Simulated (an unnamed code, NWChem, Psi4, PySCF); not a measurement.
NaF at 16 levels of theory: results, times and hardware

NaF has 2 atoms, and is taken here with a charge of +1 and with spin multiplicity 2. A run at the CCSD(T)/def2-QZVPPD level (124 basis functions) finished in 14 s in the unnamed code, on 1 thread of an Intel Xeon Platinum 8488C (Sapphire Rapids).

Neighbour distances: Na–F 1.92 Å. Single points, run with the unnamed code. Settings: unrestricted.

Method    Basis                        Energy (hartree)  Correlation energy (hartree)  Wall time  Hardware                                               Notes
PBE       cc-pVTZ (64 functions)       −261.62344        –                             12 s       1 thread, Arm Neoverse V2
SVWN5     cc-pVTZ (64 functions)       −260.33879        –                             4.2 s      1 thread, Arm Neoverse V2
r²SCAN    cc-pVTZ (64 functions)       −261.77425        –                             20 s       1 thread, Arm Neoverse V2
HF        cc-pVTZ (64 functions)       −261.07086        –                             0.93 s     1 thread, Arm Neoverse V2
B3LYP     cc-pVTZ (64 functions)       −261.85345        –                             5.1 s      1 thread, Arm Neoverse V2
HSE06     cc-pVTZ (64 functions)       −261.63896        –                             7.2 s      1 thread, Arm Neoverse V2
ωB97M-V   cc-pVTZ (64 functions)       −261.80458        –                             47 s       1 thread, Arm Neoverse V2
B2PLYP    cc-pVTZ (64 functions)       −261.67997        –                             9.0 s      1 thread, Arm Neoverse V2                              2 frozen orbitals
MP2       cc-pVTZ (64 functions)       −261.28078        −0.20991                      1.4 s      1 thread, Arm Neoverse V2                              2 frozen orbitals
RPA@PBE   cc-pVTZ (64 functions)       −261.41605        −0.35646                      14 s       1 thread, Arm Neoverse V2                              2 frozen orbitals
CCSD(T)   cc-pVTZ (64 functions)       −261.29691        −0.22605                      5.1 s      1 thread, Arm Neoverse V2                              2 frozen orbitals
CCSD(T)   def2-QZVPPD (124 functions)  −261.51273        −0.42971                      14 s       1 thread, Intel Xeon Platinum 8488C (Sapphire Rapids)  2 frozen orbitals
CCSDT     STO-3G (14 functions)        −257.84319        −0.04303                      1.6 s      1 thread, Arm Neoverse V1                              2 frozen orbitals
CCSDT(Q)  STO-3G (14 functions)        −257.84306        −0.04290                      4.2 s      1 thread, Arm Neoverse V1                              2 frozen orbitals
full CI   STO-3G (14 functions)        −257.84305        –                             1.6 s      1 thread, Arm Neoverse V1                              2 frozen orbitals

No ratio to PBE/cc-pVTZ is drawn for the higher levels, because of different hardware or settings or searches for a lower state. MP2/cc-pVTZ gives 93 % of the correlation energy of CCSD(T)/cc-pVTZ.

The geometry is the same as above. Single points, computed with Psi4 1.11. Settings: cc-pVTZ (64 functions); unrestricted.

Method      Energy (hartree)  Correlation energy (hartree)  Hardware                                                Notes
PBE         −261.62344        –                             1 thread, Intel Xeon at 2.8 GHz (Skylake/Cascade Lake)  also forces
r²SCAN      −261.77424        –                             1 thread, Intel Xeon at 2.8 GHz (Skylake/Cascade Lake)  also forces
HF          −261.07086        –                             1 thread, Intel Xeon at 2.8 GHz (Skylake/Cascade Lake)
HSE06       −261.67055        –                             1 thread, Intel Xeon 6975P-C (Granite Rapids)           also forces
DSD-PBEP86  −261.46897        –                             1 thread, Intel Xeon 6975P-C (Granite Rapids)           2 frozen orbitals; density fitting for correlation
MP2         −261.28078        −0.20991                      1 thread, Intel Xeon at 2.8 GHz (Skylake/Cascade Lake)  2 frozen orbitals
MP3         −261.29156        −0.22070                      1 thread, Intel Xeon 6975P-C (Granite Rapids)           2 frozen orbitals
CCSD(T)     −261.29691        −0.22605                      1 thread, Intel Xeon at 2.8 GHz (Skylake/Cascade Lake)  2 frozen orbitals

MP2 gives 93 % of the correlation energy of CCSD(T).

The geometry is the same as above. Single points, run with NWChem 7.3.0. Settings: cc-pVTZ (64 functions); unrestricted.

Method   Energy (hartree)  Correlation energy (hartree)  Hardware                                               Notes
PBE      −261.62344        –                             1 thread, Intel Xeon Platinum 8488C (Sapphire Rapids)
r²SCAN   −261.77425        –                             1 thread, Intel Xeon Platinum 8259CL (Cascade Lake)
HF       −261.07086        –                             1 thread, Intel Xeon 6975P-C (Granite Rapids)
B3LYP    −261.85345        –                             1 thread, Intel Xeon Platinum 8259CL (Cascade Lake)
B2PLYP   −261.67997        –                             1 thread, Intel Xeon Platinum 8259CL (Cascade Lake)    2 frozen orbitals
MP2      −261.28078        −0.20991                      1 thread, Intel Xeon Platinum 8488C (Sapphire Rapids)  2 frozen orbitals
MP3      −261.29156        −0.22070                      1 thread, Intel Xeon Platinum 8259CL (Cascade Lake)    2 frozen orbitals
CCSD(T)  −261.29691        −0.22605                      1 thread, Intel Xeon Platinum 8488C (Sapphire Rapids)  2 frozen orbitals

MP2 gives 93 % of the correlation energy of CCSD(T).

The geometry is the same as above. Single points, computed with PySCF 2.14.0. Settings: cc-pVTZ (64 functions); unrestricted. Each run used 1 thread of an Arm Neoverse V1.

Method   Energy (hartree)  Correlation energy (hartree)  Notes
PBE      −261.62340        –
r²SCAN   −261.77423        –
B3LYP    −261.85342        –
B2PLYP   −261.67993        –                             2 frozen orbitals
CCSD(T)  −261.29685        −0.22600                      2 frozen orbitals

The CCSD(T)/def2-QZVPPD run was launched with:
    dft run molecule.yaml --threads 1 --pin off --max-ram 3480MiB --events-out events.jsonl --progress --plain --runs-dir runs

Times are wall-clock times, each measured once on a host shared with other jobs, which makes it rough. The unnamed code was a development build of December 2026, and later builds may differ in speed. Unless noted, its times include a search for a lower state from other starts. Results belong to these settings; their convergence is not shown here.
